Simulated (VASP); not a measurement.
Timings for ScCrPbO: PBE and HSE06

The system is a crystal of composition ScCrPbO. A run at the HSE06 level (8 atoms, 3×3×1 k mesh) finished in 41 min in VASP, with 1 MPI rank on an Intel Xeon Platinum 8488C (Sapphire Rapids).

Cell: 8 atoms, space group P4/nmm, edges of 4.019, 4.019 and 8.986 Å, angles of 90°, 18.14 Å³ per atom. Single points with forces and stress, computed with VASP 6.6.1. Settings: no spin polarisation.

Method  Basis                                k mesh  Gap (eV)  Pressure (GPa)  Largest force (eV/Å)  Wall time  Hardware                                                 Notes
PBE     PAW (Cr_pv, O, Pb_d, Sc_sv), 600 eV  8×8×4   none      −3.0            3.381                 4.6 min    1 MPI rank, Intel Xeon (Emerald Rapids)                  also fields on a grid
HSE06   PAW (Cr_pv, O, Pb_d, Sc_sv), 520 eV  3×3×1   none      −7.0            3.718                 41 min     1 MPI rank, Intel Xeon Platinum 8488C (Sapphire Rapids)

No cost ratio is given, since the runs differ in hardware and settings. The forces show that the atoms are well away from equilibrium. The time of HSE06 includes a first step with PBE, which took 29 s.

Each step of the HSE06 run was launched with:
    mpirun -np 1 vasp_std > vasp.out

Times are wall-clock times, each measured once on a shared host, where other jobs can slow it. The 3×3×1 mesh is coarse, and a denser one would cost more. Results belong to these settings; their convergence is not shown here.
